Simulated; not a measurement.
# The cost of calculations on CH6O2SSi

CH6O2SSi (SMILES CS[SiH](O)O) has 11 atoms, and is taken here as neutral and with spin multiplicity 1. A run at the CCSD(T)/def2-TZVPP level (261 basis functions) took 3.1 min, on 4 threads of an Arm Neoverse V1. Every run below took under five minutes.

Neighbour distances include: Si–S 2.12 Å, C–S 1.82 Å, Si–O 1.63 to 1.64 Å, Si–H 1.48 Å. Single points, computed with an electronic-structure code. Each one ran with 4 threads of an Arm Neoverse V1.

| Method | Basis | Energy (hartree) | Correlation energy (hartree) | HOMO–LUMO gap (eV) | Dipole (D) | Wall time | Notes |
| --- | --- | --- | --- | --- | --- | --- | --- |
| PBE-D4 | def2-TZVPP (261 functions) | −879.55975 | – | 5.10 | 1.10 | 2.6 s | also forces |
| r²SCAN-D4 | def2-TZVPP (261 functions) | −879.94476 | – | 5.74 | 1.13 | 5.5 s | also forces |
| B3LYP-D4 | def2-TZVPP (261 functions) | −880.14828 | – | 6.74 | 1.18 | 5.5 s | also forces |
| PBE0-D4 | def2-TZVPP (261 functions) | −879.62846 | – | 7.25 | – | 3.4 s |  |
| ωB97X-V | def2-TZVPP (261 functions) | −879.92336 | – | 11.67 | – | 8.5 s |  |
| B2PLYP | def2-TZVPP (261 functions) | −879.71184 | – | – | – | 6.0 s | 13 frozen orbitals |
| MP2 | def2-QZVPP (491 functions) | −878.86176 | −1.03143 | – | – | 23 s | 13 frozen orbitals |
| CCSD(T) | def2-TZVPP (261 functions) | −878.83305 | −1.03290 | – | – | 3.1 min | 13 frozen orbitals |

At the same numerical settings on the same kind of machine, r²SCAN-D4/def2-TZVPP took about 2.1 times as long as PBE-D4/def2-TZVPP, and B3LYP-D4/def2-TZVPP about 2.1 times. No ratio to PBE-D4/def2-TZVPP is drawn for the other higher levels, since the runs differ in settings.

The CCSD(T)/def2-TZVPP run was launched with `dft run in.yaml --threads 4 --pin off --events-out ev --progress --plain --max-ram 10444MiB`.

Each time is the wall time of a single run on a shared host, where other jobs can slow it. The times of the program are those of a development build of December 2026. Unless noted, its times include a search for a lower state from other starts. Results belong to these settings; their convergence is not shown here.
